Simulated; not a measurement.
What r²SCAN and CCSD(T) cost for ZnGaSiHF

ZnGaSiHF (SMILES [F][Ga+][SiH-][Zn]) has 5 atoms, and is taken here as neutral and with spin multiplicity 2. A run at the CCSD(T)/def2-SVP level (100 basis functions) finished in 50 s, on 2 threads of an Arm Neoverse V2. Every run below took under a minute.

Neighbour distances: Ga–Si 2.29 Å, Zn–Si 2.57 Å, Ga–F 1.75 Å, Si–H 1.56 Å. Single points, computed with an electronic-structure code. Settings: unrestricted. Hardware for each run: 2 threads of an Arm Neoverse V2.

Method   Basis                       Energy (hartree)  Correlation energy (hartree)  Wall time  Notes
MP2      def2-TZVPP (199 functions)  −4091.45235       −1.40083                      21 s       20 frozen orbitals
CCSD(T)  def2-SVP (100 functions)    −4090.17879       −0.85248                      50 s       20 frozen orbitals

No cost ratio is given, since the runs differ in settings.

Another geometry was used too. Neighbour distances: Ga–Si 2.86 Å, Zn–Si 2.41 Å, Ga–F 1.95 Å, Si–H 1.53 Å. Single point, computed with an electronic-structure code. Settings: def2-SVP (100 functions); unrestricted; no search from other starts. r²SCAN-D4 took 6.6 s on 2 threads of an Arm Neoverse V2. Result: energy −4093.40331 hartree.

The CCSD(T)/def2-SVP run was launched with:
    dft run input.yaml --threads 2 --pin off --max-ram 4350MiB --events-out events.jsonl --progress --plain --runs-dir runs

Each time is the wall time of a single run on a host shared with other jobs, which makes it rough. The times of the program are those of a development build of December 2026. Unless noted, its times include a search for a lower state from other starts. Results belong to these settings; their convergence is not shown here.
